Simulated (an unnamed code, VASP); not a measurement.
# How long does HSE06 take for CuSn16O16?

The system is a supercell of composition CuSn16O16 with a charge of +1 per cell. A run at the HSE06 level (33 atoms, 1×1×1 shifted k mesh) finished in 61 s in the unnamed code, on 8 threads of an Arm Neoverse V2.

Cell: 33 atoms, edges of 7.537, 7.537 and 9.329 Å, angles of 90°, 16.06 Å³ per atom. Single points with forces, run with the unnamed code. Settings: a 1×1×1 shifted k mesh; no spin polarisation. Hardware for each run: 8 threads of an Arm Neoverse V2.

| Method | Basis | Gap (eV) | Largest force (eV/Å) | Wall time |
| --- | --- | --- | --- | --- |
| LDA | PAW (an earlier set), 420 eV | 0.70 | 0.638 | 3.8 s |
| PBEsol | PAW (an earlier set), 420 eV | 0.62 | 0.288 | 3.8 s |
| r²SCAN | PAW (an earlier set), 500 eV | 0.79 | 0.528 | 8.0 s |
| HSE06 | PAW (an earlier set), 420 eV | 1.11 | 0.709 | 61 s |

On like hardware and at like settings, HSE06 took about 16 times as long as LDA. No ratio to LDA is drawn for r²SCAN, since the runs differ in settings. From LDA to HSE06 the gap goes from 0.70 to 1.11 eV. At one k point in this cell, the results of HSE06 may be off.

The cell is the same as above. Single points with forces and stress, computed with VASP 6.6.1. Settings: a 1×1×1 shifted k mesh; no spin polarisation.

| Method | Basis | Largest force (eV/Å) | Notes |
| --- | --- | --- | --- |
| PBE | PAW (Cu, O, Sn_d), 520 eV | 0.093 |  |
| r²SCAN | PAW (Cu, O, Sn_d), 580 eV | 0.399 | symmetry off |
| HSE06 | PAW (Cu, O, Sn_d), 520 eV | 0.595 | PRECFOCK = Fast; symmetry off |

The HSE06 (unnamed code) run was launched with `dft run input.yaml --threads 8 --pin off --max-ram 18841MiB --backend cpu --events-out ev --progress --plain --runs-dir out`.

Each time is the wall time of a single run on a shared host, where other jobs can slow it. The times of the unnamed code are those of a development build of December 2026. Gaps lie between the cell's highest filled and lowest empty level on the k mesh. The 1×1×1 mesh is coarse, and a denser one would cost more. Results belong to these settings; their convergence is not shown here.
